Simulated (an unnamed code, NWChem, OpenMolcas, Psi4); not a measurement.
# What PBE and CCSD(T) cost for CH7AlSi

CH7AlSi (SMILES [CH3][AlH][SiH3]) has 10 atoms, and is taken here as neutral and with spin multiplicity 1. A run at the CCSD(T)/cc-pVDZ level (85 basis functions) took 12 s in the unnamed code, on 1 thread of an Arm Neoverse V1.

Neighbour distances include: Al–Si 2.46 Å, Al–C 1.95 Å, Si–H 1.49 Å, Al–H 1.59 Å. Single points, computed with the unnamed code. Settings: cc-pVDZ (85 functions). Hardware for each run: 1 thread of an Arm Neoverse V1.

| Method | Energy (hartree) | Correlation energy (hartree) | HOMO–LUMO gap (eV) | Wall time | Notes |
| --- | --- | --- | --- | --- | --- |
| BLYP | −574.16385 | – | 3.76 | 6.9 s |  |
| PBE | −573.85049 | – | 3.77 | 6.9 s |  |
| r²SCAN | −574.12788 | – | 4.27 | 13 s |  |
| HF | −572.77816 | – | 10.88 | 2.8 s |  |
| B3LYP | −574.26115 | – | 5.23 | 8.1 s |  |
| PBE0 | −573.92252 | – | 5.60 | 8.1 s |  |
| ωB97M-V | −574.12743 | – | 9.23 | 86 s |  |
| B2PLYP | −573.90511 | – | – | 12 s | 11 frozen orbitals |
| MP2 | −573.09709 | −0.31893 | – | 3.3 s | 11 frozen orbitals |
| RPA@PBE | −573.36716 | −0.61641 | – | 11 s | 11 frozen orbitals |
| CCSD(T) | −573.16420 | −0.38605 | – | 12 s | 11 frozen orbitals |

At the same numerical settings on the same kind of machine, ωB97M-V took about 12 times as long as PBE, B2PLYP about 1.8 times and RPA@PBE about 1.7 times. No ratio to PBE is drawn for MP2 or CCSD(T), since the runs differ in settings. MP2 gives 83 % of the correlation energy of CCSD(T).

The geometry is the same as above. Single points, run with Psi4 1.11. Settings: cc-pVDZ (85 functions).

| Method | Energy (hartree) | Correlation energy (hartree) | HOMO–LUMO gap (eV) | Dipole (D) | Hardware | Notes |
| --- | --- | --- | --- | --- | --- | --- |
| PBE | −573.85050 | – | 3.77 | 1.16 | 1 thread, Intel Xeon Platinum 8175M (Skylake) | also forces |
| r²SCAN | −574.12782 | – | 4.27 | 1.16 | 1 thread, Intel Xeon Platinum 8559C (Emerald Rapids) | also forces |
| HF | −572.77816 | – | 10.88 | 1.09 | 1 thread, Intel Xeon 6975P-C (Granite Rapids) | also forces |
| HSE06 | −573.95502 | – | 4.84 | 1.14 | 1 thread, Intel Xeon 6975P-C (Granite Rapids) |  |
| DSD-PBEP86 | −573.53814 | – | – | – | 1 thread, Intel Xeon 6975P-C (Granite Rapids) | 11 frozen orbitals; density fitting for correlation |
| MP2 | −573.09709 | −0.31893 | – | – | 1 thread, Intel Xeon 6975P-C (Granite Rapids) | 11 frozen orbitals |
| MP3 | −573.14554 | −0.36738 | – | – | 1 thread, Intel Xeon 6975P-C (Granite Rapids) | 11 frozen orbitals |
| CCSD | −573.15481 | −0.37665 | – | – | 1 thread, Intel Xeon 6975P-C (Granite Rapids) | 11 frozen orbitals |

MP2 gives 85 % of the correlation energy of CCSD.

The geometry is the same as above. Single points, computed with OpenMolcas 26.06. Settings: cc-pVDZ (85 functions). Each one ran with 1 thread of an AMD EPYC 9R45 (Zen 5).

| Method | Energy (hartree) | Correlation energy (hartree) | HOMO–LUMO gap (eV) | Dipole (D) | Notes |
| --- | --- | --- | --- | --- | --- |
| PBE | −573.85049 | – | 3.77 | 1.16 | also forces |
| r²SCAN | −574.12790 | – | 4.27 | 1.16 | also forces |
| HF | −572.77816 | – | 10.88 | 1.09 | also forces |
| B3LYP | −574.26115 | – | 5.23 | 1.12 | also forces |
| B2PLYP | −573.90511 | – | – | – | 11 frozen orbitals |
| MP2 | −573.09709 | −0.31893 | – | – | 11 frozen orbitals |
| CCSD(T) | −573.16420 | −0.38605 | – | – | 11 frozen orbitals |

MP2 gives 83 % of the correlation energy of CCSD(T).

The geometry is the same as above. Single points, computed with NWChem 7.3.0. Settings: cc-pVDZ (85 functions). Hardware for each run: 1 thread of an Intel Xeon 6975P-C (Granite Rapids).

| Method | Energy (hartree) | Correlation energy (hartree) | HOMO–LUMO gap (eV) | Dipole (D) | Notes |
| --- | --- | --- | --- | --- | --- |
| HF | −572.77816 | – | 10.88 | 1.09 | also forces |
| PBE0 | −573.92252 | – | 5.60 | 1.14 | also forces |
| MP2 | −573.09709 | −0.31893 | – | – | 11 frozen orbitals; also forces |
| CCSD(T) | −573.16420 | −0.38605 | – | – | 11 frozen orbitals |

No ratio to HF is drawn for PBE0, MP2 or CCSD(T), since the runs differ in settings. MP2 gives 83 % of the correlation energy of CCSD(T).

The CCSD(T) (unnamed code) run was launched with `dft run molecule.yaml --threads 1 --pin off --max-ram 3480MiB --events-out events.jsonl --progress --plain --runs-dir runs`.

Each time is the wall time of a single run on a host shared with other jobs, which makes it rough. The times of the unnamed code are those of a development build of December 2026. Unless noted, its times include a search for a lower state from other starts. The results hold for the settings shown, and need not be converged.
